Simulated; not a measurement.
# The cost of calculations on GeH5S

GeH5S has 7 atoms, and is taken here with a charge of +1 and with spin multiplicity 1. A run at the CCSD(T)/def2-TZVPP level (160 basis functions) took 50 s, on 2 threads of an AMD EPYC. Every run below took under a minute.

Neighbour distances: Ge–S 2.12 Å, Ge–H 1.52 Å, S–H 1.35 Å, H–H 0.76 Å. No bond of normal length joins GeH3S and H2, which come within 2.25 Å. Single points, run with an electronic-structure code. Settings: def2-TZVPP (160 functions). Hardware for each run: 2 threads of an AMD EPYC.

| Method | Energy (hartree) | Correlation energy (hartree) | HOMO–LUMO gap (eV) | Wall time | Notes |
| --- | --- | --- | --- | --- | --- |
| PBE-D4 | −2477.40995 | – | – | 2.9 s |  |
| r²SCAN-D4 | −2477.86219 | – | – | 6.5 s |  |
| B3LYP-D4 | −2477.97878 | – | – | 5.5 s |  |
| PBE0-D4 | −2477.49798 | – | 6.06 | 5.0 s |  |
| ωB97M-V | −2477.74255 | – | – | 15 s |  |
| CCSD(T) | −2476.02656 | −0.49679 | – | 50 s | 14 frozen orbitals |

At the same numerical settings on the same kind of machine, r²SCAN-D4 took about 2.2 times as long as PBE-D4, ωB97M-V about 5.0 times and CCSD(T) about 17 times.

The CCSD(T) run was launched with `dft run in.yaml --threads 2 --pin off --events-out ev --progress --plain --max-ram 4352MiB`.

Times are wall-clock times, each measured once on a host shared with other jobs, which makes it rough. The program was a development build of December 2026, and later builds may differ in speed. Unless noted, its times include a search for a lower state from other starts. The results hold for the settings shown, and need not be converged.
